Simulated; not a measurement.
C3H6ClFO at 8 levels of theory: results, times and hardware

C3H6ClFO (SMILES COC(F)CCl) has 12 atoms, and is taken here as neutral and with spin multiplicity 1. A run at the CCSD(T)/def2-TZVPP level (281 basis functions) took 6.1 min, on 4 threads of an Arm Neoverse V2. Every run below took under ten minutes.

Neighbour distances include: C–Cl 1.77 Å, C–F 1.39 Å, C–O 1.36 to 1.41 Å, C–C 1.51 Å. Single points, run with an electronic-structure code. Each one ran with 4 threads of an Arm Neoverse V2.

Method     Basis                       Energy (hartree)  Correlation energy (hartree)  HOMO–LUMO gap (eV)  Dipole (D)  Wall time  Notes
PBE-D4     def2-TZVPP (281 functions)  −752.81199        –                             6.51                1.22        2.8 s      also forces
r²SCAN-D4  def2-TZVPP (281 functions)  −753.14704        –                             7.18                1.26        5.5 s      also forces
B3LYP-D4   def2-TZVPP (281 functions)  −753.35828        –                             8.67                1.26        5.5 s      also forces
PBE0-D4    def2-TZVPP (281 functions)  −752.86363        –                             9.23                –           3.5 s
ωB97X-V    def2-TZVPP (281 functions)  −753.16834        –                             13.98               –           8.5 s
B2PLYP     def2-TZVPP (281 functions)  −752.98360        –                             –                   –           6.5 s      10 frozen orbitals
MP2        def2-QZVPP (535 functions)  −752.33199        −1.28104                      –                   –           30 s       10 frozen orbitals
CCSD(T)    def2-TZVPP (281 functions)  −752.30262        −1.27762                      –                   –           6.1 min    10 frozen orbitals

With matching settings and hardware, r²SCAN-D4/def2-TZVPP took about 2.0 times as long as PBE-D4/def2-TZVPP, and B3LYP-D4/def2-TZVPP about 2.0 times. No ratio to PBE-D4/def2-TZVPP is drawn for the other higher levels, since the runs differ in settings.

The CCSD(T)/def2-TZVPP run was launched with:
    dft run in.yaml --threads 4 --pin off --events-out ev --progress --plain --max-ram 10444MiB

Times are wall-clock times, each measured once on a shared host, where other jobs can slow it. The times of the program are those of a development build of December 2026. Unless noted, its times include a search for a lower state from other starts. Results belong to these settings; their convergence is not shown here.
